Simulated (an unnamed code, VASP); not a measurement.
# Timings for Rh: PBE, HSE06 and more

The system is a crystal of composition Rh. A run at the HSE06 level (1 atom, 6×6×6 k mesh) needed 42 min in VASP, with 1 MPI rank on an Intel Xeon Platinum 8259CL (Cascade Lake).

Cell: 1 atom, space group I4/mmm, edges of 2.588 Å, angles of 104.7°, 104.7° and 119.6°, 13.03 Å³ per atom. Single points, run with VASP 6.6.1. Settings: plane waves to 520 eV with PAW (Rh_pv); no spin polarisation.

| Method | k mesh | Gap (eV) | Pressure (GPa) | Wall time | Hardware | Notes |
| --- | --- | --- | --- | --- | --- | --- |
| PBE | 16×16×15 | none | 31.6 | 4.0 min | 1 MPI rank, Intel Xeon Platinum 8375C (Ice Lake) |  |
| HSE06 | 6×6×6 | none | 21.6 | 42 min | 1 MPI rank, Intel Xeon Platinum 8259CL (Cascade Lake) | also fields on a grid |

No ratio is drawn from the two times, since the runs differ in hardware and settings. The time of HSE06 includes a first step with PBE, which took 10 s.

Starting cell: 2 atoms, space group I4/mmm, edges of 3.849, 3.849 and 2.684 Å, angles of 90°, 135.8° and 90°, 13.86 Å³ per atom. Relaxation of the atoms and part of the cell, computed with the unnamed code. Settings: plane waves to 500 eV with PAW; a 9×9×18 k mesh; no spin polarisation; r²SCAN. Result: relaxed volume 13.92 Å³/atom, no gap.

Each step of the HSE06 run was launched with `mpirun -np 1 vasp_std > vasp.out`.

Each time is the wall time of a single run on a shared host, where other jobs can slow it. The unnamed code was a development build of December 2026. The 6×6×6 mesh is coarse, and a denser one would cost more. The results hold for the settings shown, and need not be converged.
